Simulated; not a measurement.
# Timings for C24H14Se6: PBE, PBE0 and more

C24H14Se6 has 44 atoms, and is taken here with a charge of +1 and with spin multiplicity 2. A run at the PBE0-D4/def2-SVP level (598 basis functions) took 12 s, on one NVIDIA H100 GPU and 2 threads of an AMD EPYC 7R13 (Zen 3). Every run below took under a minute.

Neighbour distances: C–Se 1.86 to 1.89 Å, C–C 1.37 to 1.44 Å, C–H 1.09 Å. Single points, computed with an electronic-structure code. Settings: def2-SVP (598 functions); unrestricted; no search from other starts; density fitting. Hardware for each run: one NVIDIA H100 GPU and 2 threads of an AMD EPYC 7R13 (Zen 3).
- PBE-D4 (started from an earlier run): 8.0 s; energy −15326.41848 hartree
- PBE0-D4: 12 s; energy −15326.90241 hartree
- r²SCANh-D4 (started from an earlier run): 15 s; energy −15329.01720 hartree

No ratio to PBE-D4 is drawn for PBE0-D4 or r²SCANh-D4, because of different settings or a start from an earlier run.

The starting geometry is the same as above. Geometry optimisation, computed with an electronic-structure code. Settings: def2-SVP (598 functions); unrestricted; no search from other starts; density fitting. r²SCAN-D4 took 35 s on one NVIDIA H100 GPU and 2 threads of an AMD EPYC 7R13 (Zen 3). Result: energy −15329.10007 hartree.

The PBE0-D4 run was launched with `dft run in.yaml --threads 2 --pin off --events-out ev --progress --plain --max-ram 22528MiB --backend cuda --devices 0, --max-vram 18GiB`.

Times are wall-clock times, each measured once on a host shared with other jobs, which makes it rough. Other jobs may have used the GPU too. The times of the program are those of a development build of December 2026. The results hold for the settings shown, and need not be converged.
